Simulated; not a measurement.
# What LDA and CCSD(T) cost for CH4BNO2

CH4BNO2 has 9 atoms, and is taken here as neutral and with spin multiplicity 1. A run at the CCSD(T)/def2-TZVPP level (211 basis functions) took 95 s, on 2 threads of an Arm Neoverse V2. Every run below took under five minutes.

Neighbour distances include: C–O 1.42 Å, B–O 1.39 Å, B–N 1.39 Å, B–C 1.88 Å. Single points, run with an electronic-structure code. Hardware for each run: 2 threads of an Arm Neoverse V2.

| Method | Basis | Energy (hartree) | Correlation energy (hartree) | HOMO–LUMO gap (eV) | Dipole (D) | Wall time | Notes |
| --- | --- | --- | --- | --- | --- | --- | --- |
| LDA | def2-TZVPP (211 functions) | −268.62729 | – | 6.44 | – | 1.1 s |  |
| BLYP-D4 | def2-TZVPP (211 functions) | −270.72290 | – | 6.20 | – | 1.9 s |  |
| B97M-V | def2-TZVPP (211 functions) | −270.73827 | – | 7.00 | – | 8.5 s |  |
| r²SCAN-D4 | def2-TZVPP (211 functions) | −270.63972 | – | 7.48 | 1.07 | 4.0 s | also forces |
| CAM-B3LYP-D4 | def2-TZVPP (211 functions) | −270.68092 | – | 10.79 | – | 3.0 s |  |
| HSE06-D4 | def2-TZVPP (211 functions) | −270.46928 | – | 7.89 | – | 2.9 s |  |
| PBE0-D4 | def2-TZVPP (211 functions) | −270.48271 | – | 8.65 | – | 2.6 s |  |
| B2PLYP | def2-TZVPP (211 functions) | −270.58481 | – | – | – | 4.6 s | 5 frozen orbitals |
| MP2 | def2-QZVPP (405 functions) | −270.29507 | −1.00051 | – | – | 18 s | 5 frozen orbitals |
| RPA@PBE | def2-TZVPP (211 functions) | −270.67762 | −1.45017 | – | – | 4.9 s | 5 frozen orbitals |
| CCSD(T) | def2-TZVPP (211 functions) | −270.26862 | −0.98674 | – | – | 95 s | 5 frozen orbitals |

At the same numerical settings on the same kind of machine, B2PLYP/def2-TZVPP took about 4.0 times as long as LDA/def2-TZVPP, RPA@PBE/def2-TZVPP about 4.3 times and CCSD(T)/def2-TZVPP about 83 times. No ratio to LDA/def2-TZVPP is drawn for r²SCAN-D4/def2-TZVPP or MP2/def2-QZVPP, since the runs differ in settings.

The CCSD(T)/def2-TZVPP run was launched with `dft run in.yaml --threads 2 --pin off --events-out ev --progress --plain --max-ram 4352MiB`.

Each time is the wall time of a single run on a shared host, where other jobs can slow it. The times of the program are those of a development build of December 2026. Unless noted, its times include a search for a lower state from other starts. The results hold for the settings shown, and need not be converged.
